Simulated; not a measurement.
# What r²SCAN and CCSD(T) cost for C2H6B

C2H6B (SMILES [BH2-]1CC1) has 9 atoms, and is taken here with a charge of −1 and with spin multiplicity 1. A run at the CCSD(T)/def2-SVPD level (108 basis functions) finished in 8.4 s, on 2 threads of an Arm Neoverse N1.

Neighbour distances: C–C 1.52 Å, B–C 1.61 Å, C–H 1.10 Å, B–H 1.23 Å. Single points, run with an electronic-structure code. Each run used 2 threads of an Arm Neoverse N1.

| Method | Basis | Energy (hartree) | Correlation energy (hartree) | Wall time | Notes |
| --- | --- | --- | --- | --- | --- |
| MP2 | def2-TZVPPD (213 functions) | −104.39160 | −0.49346 | 4.2 s | 3 frozen orbitals |
| CCSD(T) | def2-SVPD (108 functions) | −104.26760 | −0.47750 | 8.4 s | 3 frozen orbitals |

No ratio is drawn from the two times, since the runs differ in settings.

Another geometry was used too. Neighbour distances: C–C 1.52 Å, B–C 1.59 Å, C–H 1.09 to 1.10 Å, B–H 1.21 Å. Single point, computed with an electronic-structure code. Settings: def2-SVPD (108 functions); no search from other starts. r²SCAN-D4 took 2.2 s on 2 threads of an Arm Neoverse N1. Result: energy −104.51343 hartree, HOMO–LUMO gap 4.99 eV.

The highest filled level lies above zero in at least one run, where the extra charge is then held only by the finite basis.

The CCSD(T)/def2-SVPD run was launched with `dft run input.yaml --threads 2 --pin off --max-ram 4350MiB --events-out events.jsonl --progress --plain --runs-dir runs`.

Each time is the wall time of a single run on a shared host, where other jobs can slow it. The times of the program are those of a development build of December 2026. Unless noted, its times include a search for a lower state from other starts. The results hold for the settings shown, and need not be converged.
